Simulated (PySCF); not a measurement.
The cost of calculations on TlH4O4

TlH4O4 has 9 atoms, and is taken here with a charge of −1 and with spin multiplicity 1. A run at the B3LYP level (102 basis functions) finished in 5.1 s in PySCF, on 2 threads of an Arm Neoverse V2, building on an earlier run.

Neighbour distances: Tl–O 2.21 Å, O–H 0.98 Å. Single points with forces, run with PySCF 2.14.0. Settings: Tl def2-SVP with ECP60, O def2-SVP, H def2-SVP (102 functions); density fitting; started from an earlier run. Hardware for each run: 2 threads of an Arm Neoverse V2.

Method     Energy (hartree)  HOMO–LUMO gap (eV)  Wall time
BLYP       −475.50931        2.56                5.5 s
r²SCAN     −475.51249        2.95                8.0 s
B3LYP      −475.63321        4.19                5.1 s
CAM-B3LYP  −475.43036        6.98                6.4 s

No ratio to BLYP is drawn for r²SCAN, B3LYP or CAM-B3LYP, because of a start from an earlier run.

The B3LYP run was launched with:
    OMP_NUM_THREADS=2 python run.py

Times are wall-clock times, each measured once on a host shared with other jobs, which makes it rough. The results hold for the settings shown, and need not be converged.
